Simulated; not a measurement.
The cost of calculations on C5H8OSi

C5H8OSi (SMILES OC1=CC=CC1[SiH3]) has 15 atoms, and is taken here as neutral and with spin multiplicity 1. A run at the CCSD(T)/def2-SVP level (142 basis functions) finished in 15 s, on 2 threads of an Intel Xeon 6975P-C (Granite Rapids). Every run below took under a minute.

Neighbour distances include: Si–C 1.92 Å, C–O 1.35 Å, C–C 1.36 to 1.50 Å, Si–H 1.49 to 1.50 Å. Single points, computed with an electronic-structure code. Each one ran with 2 threads of an Intel Xeon 6975P-C (Granite Rapids).

Method   Basis                       Energy (hartree)  Correlation energy (hartree)  Wall time  Notes
MP2      def2-TZVPP (340 functions)  −559.02924        −1.16777                      11 s       11 frozen orbitals
CCSD(T)  def2-SVP (142 functions)    −558.50101        −1.04550                      15 s       11 frozen orbitals

No ratio is drawn from the two times, since the runs differ in settings.

Another geometry was used too. Neighbour distances include: Si–C 1.92 Å, C–O 1.36 Å, C–C 1.35 to 1.48 Å, Si–H 1.46 to 1.47 Å. Single point, run with an electronic-structure code. Settings: def2-SVP (142 functions); no search from other starts. r²SCAN-D4 took 1.7 s on 2 threads of an Intel Xeon 6975P-C (Granite Rapids). Result: energy −559.54992 hartree, HOMO–LUMO gap 3.94 eV.

The CCSD(T)/def2-SVP run was launched with:
    dft run input.yaml --threads 2 --pin off --max-ram 5220MiB --events-out events.jsonl --progress --plain --runs-dir runs

Times are wall-clock times, each measured once on a host shared with other jobs, which makes it rough. The times of the program are those of a development build of December 2026. Unless noted, its times include a search for a lower state from other starts. Results belong to these settings; their convergence is not shown here.
